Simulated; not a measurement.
# The cost of calculations on In9Ga

In9Ga has 10 atoms, and is taken here as neutral and with spin multiplicity 1. A run at the PBE0-D4/def2-SVP level (266 basis functions) finished in 32 s, on 4 threads of an Arm Neoverse V2, building on an earlier run. Every run below took under a minute.

Neighbour distances: In–In 3.02 to 3.51 Å, In–Ga 2.69 to 2.94 Å. Single points, computed with an electronic-structure code. Settings: def2-SVP (266 functions); no search from other starts; core potential; started from an earlier run. Each run used 4 threads of an Arm Neoverse V2.
- PBE-D4 (also forces): 14 s; energy −3635.90678 hartree, HOMO–LUMO gap 0.29 eV, dipole 0.39 D
- r²SCAN-D4: 28 s; energy −3636.74498 hartree, HOMO–LUMO gap 0.42 eV
- PBE0-D4: 32 s; energy −3635.88598 hartree, HOMO–LUMO gap 1.23 eV

No ratio to PBE-D4 is drawn for r²SCAN-D4 or PBE0-D4, since the runs differ in settings.

The PBE0-D4 run was launched with `dft run in.yaml --threads 4 --pin off --events-out ev --progress --plain --max-ram 6963MiB`.

Times are wall-clock times, each measured once on a shared host, where other jobs can slow it. The times of the program are those of a development build of December 2026. The results hold for the settings shown, and need not be converged.
